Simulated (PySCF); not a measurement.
# Timings for C3H5O3: BP86, B3LYP and more

C3H5O3 (SMILES [CH2-]OC(=O)OC) has 11 atoms, and is taken here with a charge of −1 and with spin multiplicity 1. A run at the B3LYP-D3(BJ)/ma-def2-TZVP level (240 basis functions) finished in 10 s in PySCF, on 1 thread of an Arm Neoverse V1. Every run below took under a minute.

Neighbour distances: C–O 1.22 to 1.49 Å, C–H 1.10 to 1.11 Å. Single points, run with PySCF 2.14.0 (with in-house routines). Settings: ma-def2-TZVP (240 functions); density fitting. Each run used 1 thread of an Arm Neoverse V1.
- BP86-D3(BJ): 26 s; energy −343.12416 hartree, HOMO–LUMO gap 1.02 eV
- OPBE: 25 s; energy −342.92993 hartree, HOMO–LUMO gap 0.48 eV
- B3LYP-D3(BJ): 10 s; energy −343.12142 hartree, HOMO–LUMO gap 1.80 eV
- LC-ωPBE: 28 s; energy −342.88866 hartree, HOMO–LUMO gap 5.65 eV
- PBE0-D3(BJ) (also fields on a grid): 14 s; energy −342.72629 hartree, HOMO–LUMO gap 2.17 eV

On like hardware and at like settings, B3LYP-D3(BJ) took about 0.39 times as long as BP86-D3(BJ). A ratio under one can come from fewer iterations or a quieter host. No ratio to BP86-D3(BJ) is drawn for PBE0-D3(BJ), since the runs differ in settings. The highest filled level lies above zero in at least one run, where the extra charge is then held only by the finite basis.

Times are wall-clock times, each measured once on a shared host, where other jobs can slow it. The results hold for the settings shown, and need not be converged.
